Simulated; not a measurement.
# Timings for C3H2KNa: HF and r²SCAN

C3H2KNa (SMILES [CH2][C]1[C]2[K][Na]12) has 7 atoms, and is taken here as neutral and with spin multiplicity 3, which need not be its ground state. A run at the r²SCAN-D4/def2-SVP level (91 basis functions) finished in 4.5 s, on 1 thread of an Intel Xeon 6975P-C (Granite Rapids).

Neighbour distances include: K–Na 3.25 Å, K–C 2.73 Å, Na–C 2.38 to 2.58 Å, C–C 1.24 to 1.37 Å. Single points, run with an electronic-structure code. Settings: unrestricted. Hardware for each run: 1 thread of an Intel Xeon 6975P-C (Granite Rapids).

| Method | Basis | Energy (hartree) | Wall time | Notes |
| --- | --- | --- | --- | --- |
| r²SCAN-D4 | def2-SVP (91 functions) | −877.27698 | 4.5 s | no search from other starts |
| HF | STO-3G (39 functions) | −866.18120 | 0.28 s |  |

No ratio is drawn from the two times, since the runs differ in settings. ⟨S²⟩ of the unrestricted determinant reaches 2.32, against 2.00 for a pure spin state.

The r²SCAN-D4/def2-SVP run was launched with `dft run input.yaml --threads 1 --pin off --max-ram 2610MiB --events-out events.jsonl --progress --plain --runs-dir runs`.

Times are wall-clock times, each measured once on a shared host, where other jobs can slow it. The program was a development build of December 2026, and later builds may differ in speed. Unless noted, its times include a search for a lower state from other starts. Results belong to these settings; their convergence is not shown here.
